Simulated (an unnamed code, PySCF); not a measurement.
# Timings for C7H9N: LDA, CCSD(T) and more

C7H9N (SMILES CNc1ccccc1) has 17 atoms, and is taken here as neutral and with spin multiplicity 1. A run at the CCSD(T)/def2-TZVPP level (374 basis functions) finished in 24 s in the unnamed code, on one NVIDIA H100 GPU and 2 threads of an AMD EPYC 7R13 (Zen 3).

Neighbour distances: C–N 1.38 to 1.44 Å, C–C 1.38 to 1.40 Å, N–H 1.01 Å, C–H 1.08 to 1.10 Å. Single points, computed with the unnamed code. Each run used one NVIDIA H100 GPU and 2 threads of an AMD EPYC 7R13 (Zen 3).

| Method | Basis | Energy (hartree) | Correlation energy (hartree) | HOMO–LUMO gap (eV) | Dipole (D) | Wall time | Notes |
| --- | --- | --- | --- | --- | --- | --- | --- |
| LDA | def2-TZVPP (374 functions) | −324.06782 | – | 3.75 | – | 4.1 s |  |
| revPBE-D4 | def2-TZVPP (374 functions) | −326.99043 | – | 3.84 | – | 4.7 s |  |
| B97M-V | def2-TZVPP (374 functions) | −327.04004 | – | 4.24 | – | 4.1 s |  |
| r²SCAN-D4 | def2-TZVPP (374 functions) | −326.84414 | – | 4.15 | 1.96 | 4.6 s | also forces |
| HSE06-D4 | def2-TZVPP (374 functions) | −326.63341 | – | 4.94 | – | 4.7 s |  |
| PBE0-D4 | def2-TZVPP (374 functions) | −326.65305 | – | 5.70 | – | 4.2 s |  |
| r²SCAN0-D4 | def2-TZVPP (374 functions) | −326.80922 | – | 5.91 | – | 5.5 s |  |
| PBE-QIDH | def2-TZVPP (374 functions) | −326.58580 | – | – | – | 7.5 s | 8 frozen orbitals |
| MP2 | def2-QZVPP (726 functions) | −326.31204 | −1.41781 | – | – | 10 s | 8 frozen orbitals |
| RPA@PBE | def2-TZVPP (374 functions) | −326.93634 | −2.12779 | – | – | 8.5 s | 8 frozen orbitals |
| CCSD(T) | def2-TZVPP (374 functions) | −326.31700 | −1.43696 | – | – | 24 s | 8 frozen orbitals |

No ratio to LDA/def2-TZVPP is drawn for the higher levels, because of different settings or a GPU on a shared host.

Neighbour distances: C–N 1.38 to 1.44 Å, C–C 1.38 to 1.40 Å, N–H 1.01 Å, C–H 1.08 to 1.10 Å. NMR calculations, computed with PySCF 2.14.0 (with in-house routines). Settings: pcSseg-2 (414 functions); density fitting. Each run used 2 threads of an Intel Xeon at 2.5 GHz.

| Method | Mean C shielding (ppm) | Mean H shielding (ppm) | HOMO–LUMO gap (eV) |
| --- | --- | --- | --- |
| KT3 | 73.8 | 26.51 | 3.90 |
| B97-2 | 68.6 | 26.41 | 5.42 |

The CCSD(T)/def2-TZVPP run was launched with `dft run in.yaml --threads 2 --pin off --events-out ev --progress --plain --max-ram 32768MiB --backend cuda --devices 0, --max-vram 18GiB`.

Each time is the wall time of a single run on a host shared with other jobs, which makes it rough. Other jobs may have used the GPU too. The unnamed code was a development build of December 2026, and later builds may differ in speed. Unless noted, its times include a search for a lower state from other starts. The results hold for the settings shown, and need not be converged.
